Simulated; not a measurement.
# What PBE and CCSD(T) cost for C2H3NSi

C2H3NSi has 7 atoms, and is taken here as neutral and with spin multiplicity 1. A run at the CCSD(T)/def2-TZVPP level (177 basis functions) took 33 s, on 2 threads of an Arm Neoverse V2. Every run below took under a minute.

Neighbour distances include: Si–C 1.87 to 2.10 Å, C–N 1.33 Å, C–C 1.28 Å, Si–H 1.56 Å. Single points, run with an electronic-structure code. Settings: def2-TZVPP (177 functions). Hardware for each run: 2 threads of an Arm Neoverse V2.
- PBE-D4: 1.8 s; energy −421.87219 hartree
- r²SCAN-D4: 3.7 s; energy −422.07040 hartree
- B3LYP-D4: 2.4 s; energy −422.20411 hartree
- PBE0-D4: 2.4 s; energy −421.89586 hartree, HOMO–LUMO gap 4.27 eV
- ωB97M-V: 8.0 s; energy −422.10498 hartree
- CCSD(T) (8 frozen orbitals): 33 s; energy −421.44424 hartree, correlation energy −0.68063 hartree

At the same numerical settings on the same kind of machine, r²SCAN-D4 took about 2.0 times as long as PBE-D4, ωB97M-V about 4.5 times and CCSD(T) about 18 times.

The CCSD(T) run was launched with `dft run in.yaml --threads 2 --pin off --events-out ev --progress --plain --max-ram 4352MiB`.

Times are wall-clock times, each measured once on a host shared with other jobs, which makes it rough. The program was a development build of December 2026, and later builds may differ in speed. Unless noted, its times include a search for a lower state from other starts. Results belong to these settings; their convergence is not shown here.
